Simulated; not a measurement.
What HF and r²SCAN cost for CH2AlSeSi

CH2AlSeSi (SMILES [AlH2][C]#[Si][Se]) has 6 atoms, and is taken here as neutral and with spin multiplicity 2. A run at the r²SCAN-D4/def2-SVP level (92 basis functions) needed 3.3 s, on 2 threads of an Arm Neoverse V2. Every run below took under ten seconds.

Neighbour distances: Si–Se 2.11 Å, Si–C 1.75 Å, Al–C 1.93 Å, Al–H 1.55 Å. Single points, run with an electronic-structure code. Settings: unrestricted. Each one ran with 2 threads of an Arm Neoverse V2.

Method     Basis                    Energy (hartree)  Wall time  Notes
r²SCAN-D4  def2-SVP (92 functions)  −2972.11650       3.3 s      no search from other starts
HF         STO-3G (43 functions)    −2936.60244       2.0 s

No ratio is drawn from the two times, since the runs differ in settings. ⟨S²⟩ of the unrestricted determinant reaches 1.76, against 0.75 for a pure spin state.

The r²SCAN-D4/def2-SVP run was launched with:
    dft run input.yaml --threads 2 --pin off --max-ram 4350MiB --events-out events.jsonl --progress --plain --runs-dir runs

Times are wall-clock times, each measured once on a host shared with other jobs, which makes it rough. The times of the program are those of a development build of December 2026. Unless noted, its times include a search for a lower state from other starts. Results belong to these settings; their convergence is not shown here.
